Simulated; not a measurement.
# Timings for TiNH6O3Cl: LDA and PBE0

TiNH6O3Cl has 12 atoms, and is taken here as neutral and with spin multiplicity 1. A geometry optimisation at the PBE0-D4/def2-SVP level (135 basis functions) needed 30 s, on 4 threads of an Arm Neoverse V2.

Neighbour distances at the start include: Ti–O 1.77 to 1.89 Å, Ti–N 1.86 Å, Cl–H 1.33 Å, O–H 0.96 to 0.97 Å. No bond of normal length joins TiNH5O3 and HCl, which come within 2.20 Å. Geometry optimisation, computed with an electronic-structure code. Settings: def2-SVP (135 functions). PBE0-D4 took 30 s on 4 threads of an Arm Neoverse V2. Result: energy −1592.78569 hartree, dipole 2.82 D.

Neighbour distances at the start include: Ti–O 1.77 Å, Ti–N 2.00 Å, Cl–H 1.35 Å, O–H 0.97 Å. No bond of normal length joins TiNH5O3 and HCl, which come within 2.24 Å. Geometry optimisation, run with an electronic-structure code. Settings: def2-SVP (135 functions). LDA took 51 s on 4 threads of an AMD EPYC 7B13 (Zen 3). Result: energy −1587.89992 hartree, dipole 1.53 D.

The PBE0-D4 run was launched with `dft run input.yaml --threads 4 --pin off --max-ram 5120MiB --backend cpu --events-out ev --progress --plain --runs-dir out`.

Times are wall-clock times, each measured once on a shared host, where other jobs can slow it. The times of the program are those of a development build of December 2026. Unless noted, its times include a search for a lower state from other starts. Results belong to these settings; their convergence is not shown here.
